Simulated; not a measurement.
# Timings for CH5FOSi: PBE, CCSD(T) and more

CH5FOSi has 9 atoms, and is taken here with a charge of +1 and with spin multiplicity 2. A run at the CCSD(T)/def2-SVP level (85 basis functions) took 21 s, on 1 thread of an Intel Xeon Platinum 8259CL (Cascade Lake). Every run below took under a minute.

Neighbour distances include: Si–F 1.58 Å, Si–O 1.60 Å, Si–C 2.10 Å, Si–H 1.48 Å. Single points, computed with an electronic-structure code. Settings: def2-SVP (85 functions); unrestricted. Each one ran with 1 thread of an Intel Xeon Platinum 8259CL (Cascade Lake).

| Method | Energy (hartree) | Correlation energy (hartree) | Wall time | Notes |
| --- | --- | --- | --- | --- |
| PBE | −504.77045 | – | 2.7 s |  |
| HF | −503.51912 | – | 1.6 s |  |
| B3LYP | −505.17234 | – | 4.2 s |  |
| ωB97M-V | −505.04782 | – | 16 s |  |
| MP2 | −504.10785 | −0.58873 | 1.7 s | 8 frozen orbitals |
| CCSD(T) | −504.15723 | −0.63811 | 21 s | 8 frozen orbitals |

No ratio to PBE is drawn for the higher levels, because of different settings or searches for a lower state. MP2 gives 92 % of the correlation energy of CCSD(T).

The CCSD(T) run was launched with `dft run in.yaml --threads 1 --pin off --max-ram 3480MiB --events-out events.jsonl --progress --plain --runs-dir runs`.

Each time is the wall time of a single run on a host shared with other jobs, which makes it rough. The program was a development build of December 2026, and later builds may differ in speed. Unless noted, its times include a search for a lower state from other starts. Results belong to these settings; their convergence is not shown here.
